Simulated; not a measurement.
# What MP2 and B3LYP cost for CH3NO

CH3NO (SMILES NC=O) has 6 atoms, and is taken here as neutral and with spin multiplicity 3, which need not be its ground state. A run at the B3LYP-D4/def2-TZVP level (111 basis functions) needed 7.6 s, on 4 threads of an Intel Xeon at 2.5 GHz (Skylake/Cascade Lake). Every run below took under a minute.

Neighbour distances: C–O 1.21 Å, C–N 1.35 Å, N–H 1.00 to 1.01 Å, C–H 1.11 Å. Single points, run with an electronic-structure code. Settings: 3-21G (33 functions); unrestricted. Hardware for each run: 1 thread of an Arm Neoverse V1.

| Method | Energy (hartree) | Correlation energy (hartree) | Wall time | Notes |
| --- | --- | --- | --- | --- |
| MP2 | −168.08362 | −0.25435 | 0.32 s | 3 frozen orbitals |
| CCSD | −168.11072 | −0.28145 | 0.79 s | 3 frozen orbitals |
| CCSD(T) | −168.11624 | −0.28697 | 0.97 s | 3 frozen orbitals |
| CCSDT | −168.11682 | −0.28754 | 30 s | 3 frozen orbitals |
| CCSDT(Q) | −168.11721 | −0.28792 | 48 s | 3 frozen orbitals |

No ratio to MP2 is drawn for the higher levels, because of searches for a lower state. CCSDT(Q) lies 0.97 millihartree below CCSD(T).

Another geometry was used too. Neighbour distances: C–O 1.21 Å, C–N 1.36 Å, N–H 1.00 to 1.01 Å, C–H 1.11 Å. Single point with forces, run with an electronic-structure code. Settings: def2-TZVP (111 functions); unrestricted. B3LYP-D4 took 7.6 s on 4 threads of an Intel Xeon at 2.5 GHz (Skylake/Cascade Lake). Result: energy −169.78357 hartree, dipole 2.19 D.

The B3LYP-D4/def2-TZVP run was launched with `dft run input.yaml --threads 4 --pin off --max-ram 11264MiB --backend cpu --events-out ev --progress --plain --runs-dir out`.

Each time is the wall time of a single run on a host shared with other jobs, which makes it rough. The times of the program are those of a development build of December 2026. Unless noted, its times include a search for a lower state from other starts. Results belong to these settings; their convergence is not shown here.
